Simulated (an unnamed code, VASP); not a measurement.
How long does r²SCAN take for Lu2GaN3?

The system is a crystal of composition Lu2GaN3. A relaxation of cell and atoms at the r²SCAN+rVV10 level (6 atoms, 8×8×8 k mesh) needed 2.7 min in the unnamed code, on 2 threads of an Arm Neoverse V1.

Starting cell: 6 atoms, space group Immm, edges of 5.559 Å, angles of 146.3°, 130.2° and 61.5°, 12.02 Å³ per atom. Relaxation of cell and atoms, run with the unnamed code. Further output: fields on a grid. Settings: plane waves to 500 eV with PAW; an 8×8×8 k mesh; no spin polarisation. r²SCAN+rVV10 took 2.7 min on 2 threads of an Arm Neoverse V1. Result: relaxed volume 12.08 Å³/atom, gap 1.24 eV.

The cell is the same as at the start above. Single point with forces and stress, computed with VASP 6.6.1. Settings: plane waves to 600 eV with PAW (Ga_d, Lu, N); an 8×8×8 k mesh; no spin polarisation; PBEsol. Result: gap 0.76 eV, pressure 0.7 GPa, largest force 0.029 eV/Å.

The r²SCAN+rVV10 run was launched with:
    dft run input.yaml --threads 2 --pin off --max-ram 2211MiB --backend cpu --events-out ev --progress --plain --runs-dir out

Times are wall-clock times, each measured once on a host shared with other jobs, which makes it rough. The times of the unnamed code are those of a development build of December 2026. Gaps are read on the k mesh, which can miss the band edges. Results belong to these settings; their convergence is not shown here.
